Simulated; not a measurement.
B2H2Br2F2: results and run times by method

B2H2Br2F2 (SMILES F[Br+][BH-]1[Br+][BH-]1F) has 8 atoms, and is taken here as neutral and with spin multiplicity 1. A run at the r²SCAN-D4/def2-SVP level (130 basis functions) took 3.3 s, on 2 threads of an Arm Neoverse V1. Every run below took under ten seconds.

Neighbour distances include: Br–F 2.13 Å, B–Br 1.85 to 2.08 Å, B–F 1.32 Å, B–B 1.80 Å. Single points, run with an electronic-structure code. Each one ran with 2 threads of an Arm Neoverse V1.

Method     Basis                     Energy (hartree)  HOMO–LUMO gap (eV)  Wall time  Notes
r²SCAN-D4  def2-SVP (130 functions)  −5397.91395       1.47                3.3 s      no search from other starts
HF         STO-3G (58 functions)     −5335.18976       –                   0.62 s

No cost ratio is given, since the runs differ in settings.

The r²SCAN-D4/def2-SVP run was launched with:
    dft run input.yaml --threads 2 --pin off --max-ram 6090MiB --events-out events.jsonl --progress --plain --runs-dir runs

Times are wall-clock times, each measured once on a host shared with other jobs, which makes it rough. The times of the program are those of a development build of December 2026. Unless noted, its times include a search for a lower state from other starts. Results belong to these settings; their convergence is not shown here.
